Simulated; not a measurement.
# Ti7Si3 at 3 levels of theory: results, times and hardware

Ti7Si3 has 10 atoms, and is taken here as neutral and with spin multiplicity 7, which need not be its ground state. A run at the PBE0-D4/def2-SVP level (271 basis functions) finished in 4.2 min, on 4 threads of an Arm Neoverse V2, building on an earlier run. Every run below took under ten minutes.

Neighbour distances: Ti–Ti 2.38 to 3.15 Å, Ti–Si 2.48 to 2.81 Å, Si–Si 2.41 to 2.54 Å. Single points, computed with an electronic-structure code. Settings: def2-SVP (271 functions); unrestricted; no search from other starts; started from an earlier run. Each run used 4 threads of an Arm Neoverse V2.

| Method | Energy (hartree) | Dipole (D) | Wall time | Notes |
| --- | --- | --- | --- | --- |
| PBE-D4 | −6811.70057 | 5.32 | 83 s | also forces |
| r²SCAN-D4 | −6813.31073 | – | 6.8 min |  |
| PBE0-D4 | −6811.71940 | – | 4.2 min |  |

No ratio to PBE-D4 is drawn for r²SCAN-D4 or PBE0-D4, since the runs differ in settings. ⟨S²⟩ of the unrestricted determinant reaches 13.90, against 12.00 for a pure spin state.

The PBE0-D4 run was launched with `dft run in.yaml --threads 4 --pin off --events-out ev --progress --plain --max-ram 6963MiB`.

Times are wall-clock times, each measured once on a host shared with other jobs, which makes it rough. The times of the program are those of a development build of December 2026. The results hold for the settings shown, and need not be converged.
